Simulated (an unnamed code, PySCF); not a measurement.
# How long does CCSD(T) take for C5H3ClO3?

C5H3ClO3 (SMILES CC1=C(Cl)C(=O)OC1=O) has 12 atoms, and is taken here as neutral and with spin multiplicity 1. A run at the CCSD(T)/def2-SVP level (145 basis functions) needed 40 s in the unnamed code, on 4 threads of an Arm Neoverse V1.

Neighbour distances: C–Cl 1.71 Å, C–O 1.19 to 1.39 Å, C–C 1.35 to 1.50 Å, C–H 1.10 Å. Single points, run with the unnamed code. Hardware for each run: 4 threads of an Arm Neoverse V1.
- PBE0 (def2-SVPD, 220 functions; also forces): 6.9 s; energy −877.18934 hartree, HOMO–LUMO gap 5.38 eV, dipole 4.15 D
- MP2 (def2-TZVPP, 332 functions; 13 frozen orbitals): 11 s; energy −877.00673 hartree, correlation energy −1.64587 hartree
- CCSD(T) (def2-SVP, 145 functions; 13 frozen orbitals): 40 s; energy −876.11120 hartree, correlation energy −1.39943 hartree

No ratio to PBE0/def2-SVPD is drawn for MP2/def2-TZVPP or CCSD(T)/def2-SVP, since the runs differ in settings.

Another geometry was used too. Neighbour distances: C–Cl 1.69 Å, C–O 1.19 to 1.38 Å, C–C 1.34 to 1.50 Å, C–H 1.09 Å. TDDFT calculations with polarisability, run with PySCF 2.14.0 (with in-house routines). Settings: density fitting. Each run used 1 thread of an Arm Neoverse V1.
- revPBE (6-31G, 91 functions; 1 singlet; Tamm–Dancoff): lowest singlet excitation 3.27 eV, HOMO–LUMO gap 3.09 eV
- PBE0 (def2-SVPD, 220 functions; 6 singlets and 2 triplets): lowest singlet excitation 4.00 eV, HOMO–LUMO gap 5.38 eV

Another geometry was used too. Neighbour distances: C–Cl 1.69 Å, C–O 1.19 to 1.38 Å, C–C 1.34 to 1.49 Å, C–H 1.09 Å. Single point, computed with the unnamed code. Settings: def2-SVP (145 functions); no search from other starts. r²SCAN-D4 took 2.0 s on 4 threads of an Arm Neoverse V1. Result: energy −877.52161 hartree.

The CCSD(T)/def2-SVP run was launched with `dft run input.yaml --threads 4 --pin off --max-ram 7830MiB --events-out events.jsonl --progress --plain --runs-dir runs`.

Times are wall-clock times, each measured once on a host shared with other jobs, which makes it rough. The times of the unnamed code are those of a development build of December 2026. Unless noted, its times include a search for a lower state from other starts. Results belong to these settings; their convergence is not shown here.
